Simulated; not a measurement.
# How long does HSE06 take for NaInTe2?

The system is a crystal of composition NaInTe2. A run at the HSE06 level (4 atoms, 4×4×4 k mesh) needed 1.8 min, on 4 threads of an Arm Neoverse N1. Every run below took under five minutes.

Cell: 4 atoms, space group R3m, edges of 8.665 Å, angles of 31.2°, 38.85 Å³ per atom. Single points with forces and stress, run with an electronic-structure code. Settings: a 4×4×4 k mesh; no spin polarisation. Each one ran with 4 threads of an Arm Neoverse N1.

| Method | Basis | Gap (eV) | Pressure (GPa) | Largest force (eV/Å) | Wall time |
| --- | --- | --- | --- | --- | --- |
| r²SCAN | PAW, 500 eV | none | 0.1 | 0.054 | 8.1 s |
| HSE06 | PAW, 420 eV | 0.18 | 0.0 | 0.063 | 1.8 min |

No ratio is drawn from the two times, since the runs differ in settings.

The HSE06 run was launched with `dft run input.yaml --threads 4 --pin off --max-ram 3686MiB --backend cpu --events-out ev --progress --plain --runs-dir out`.

Each time is the wall time of a single run on a host shared with other jobs, which makes it rough. The times of the program are those of a development build of December 2026. Gaps are read on the k mesh, which can miss the band edges. The results hold for the settings shown, and need not be converged.
